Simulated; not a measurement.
# CH2NSi: results and run times by method

CH2NSi has 5 atoms, and is taken here as neutral and with spin multiplicity 2. A run at the CCSD(T)/def2-TZVPP level (132 basis functions) finished in 27 s, on 2 threads of an Arm Neoverse V1. Every run below took under a minute.

Neighbour distances: Si–N 1.73 Å, C–N 1.17 Å, Si–H 1.48 Å. Single points, computed with an electronic-structure code. Settings: def2-TZVPP (132 functions); unrestricted. Each run used 2 threads of an Arm Neoverse V1.
- PBE-D4: 1.8 s; energy −383.25759 hartree
- r²SCAN-D4: 3.6 s; energy −383.44156 hartree
- B3LYP-D4: 2.2 s; energy −383.55236 hartree
- PBE0-D4: 2.1 s; energy −383.28678 hartree
- ωB97M-V: 7.5 s; energy −383.47070 hartree
- CCSD(T) (7 frozen orbitals): 27 s; energy −382.88548 hartree, correlation energy −0.46449 hartree

No ratio to PBE-D4 is drawn for the higher levels, because of different settings or searches for a lower state.

The CCSD(T) run was launched with `dft run in.yaml --threads 2 --pin off --events-out ev --progress --plain --max-ram 4352MiB`.

Each time is the wall time of a single run on a shared host, where other jobs can slow it. The times of the program are those of a development build of December 2026. Unless noted, its times include a search for a lower state from other starts. The results hold for the settings shown, and need not be converged.
